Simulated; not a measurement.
# Mg4O4: results and run times by method

Mg4O4 has 8 atoms, and is taken here with a charge of −1 and with spin multiplicity 2. A run at the RPA@PBE/def2-TZVPD level (300 basis functions) needed 32 s, on 4 threads of an Arm Neoverse V2, building on an earlier run. Every run below took under a minute.

Neighbour distances: Mg–Mg 2.63 to 3.24 Å, Mg–O 1.85 to 2.13 Å. Single points, computed with an electronic-structure code. Settings: def2-TZVPD (300 functions); unrestricted; no search from other starts; started from an earlier run. Each one ran with 4 threads of an Arm Neoverse V2.

| Method | Energy (hartree) | Correlation energy (hartree) | Wall time | Notes |
| --- | --- | --- | --- | --- |
| PBE-D4 | −1100.89638 | – | 14 s | also forces |
| B97M-V | −1101.40542 | – | 49 s |  |
| r²SCAN-D4 | −1101.45235 | – | 23 s |  |
| HF | −1098.29464 | – | 21 s |  |
| PBE0-D4 | −1100.93635 | – | 29 s |  |
| r²SCANh-D4 | −1101.41535 | – | 39 s |  |
| MP2 | −1100.10635 | −1.81169 | 24 s | 8 frozen orbitals |
| RPA@PBE | −1100.87705 | −2.69244 | 32 s | 8 frozen orbitals |

No ratio to PBE-D4 is drawn for the higher levels, since the runs differ in settings.

The RPA@PBE run was launched with `dft run in.yaml --threads 4 --pin off --events-out ev --progress --plain --max-ram 4787MiB`.

Each time is the wall time of a single run on a shared host, where other jobs can slow it. The times of the program are those of a development build of December 2026. Results belong to these settings; their convergence is not shown here.
